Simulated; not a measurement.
# Na5LuW4O16: results and run times by method

The system is a periodic cell of composition Na5LuW4O16. A run at the r²SCAN level (52 atoms, 3×3×3 k mesh) needed 1.7 min, on 4 threads of an Arm Neoverse V1. Every run below took under five minutes.

Starting cell: 52 atoms, space group I4_1/a, edges of 9.831 Å, angles of 109.2°, 109.2° and 110°, 14.07 Å³ per atom. Relaxation of the atoms, run with an electronic-structure code. Further output: populations, fields on a grid and field gradients. Settings: plane waves to 420 eV with PAW; a 3×3×3 k mesh; no spin polarisation. PBE took 3.6 min on 4 threads of an Arm Neoverse V1. Result: gap 4.51 eV.

Cell: 52 atoms, space group I4_1/a, edges of 9.831 Å, angles of 109.2°, 109.2° and 110°, 14.07 Å³ per atom. Single point with forces, stress, populations and field gradients, run with an electronic-structure code. Settings: plane waves to 500 eV with PAW; a 3×3×3 k mesh; no spin polarisation. r²SCAN took 1.7 min on 4 threads of an Arm Neoverse V1. Result: gap 4.92 eV, pressure −2.3 GPa, largest force 0.542 eV/Å.

The forces show that the atoms are well away from equilibrium.

The r²SCAN run was launched with `dft run input.yaml --threads 4 --pin off --max-ram 8192MiB --backend cpu --events-out ev --progress --plain --runs-dir out`.

Each time is the wall time of a single run on a shared host, where other jobs can slow it. The times of the program are those of a development build of December 2026. Gaps are read on the k mesh, which can miss the band edges. Results belong to these settings; their convergence is not shown here.
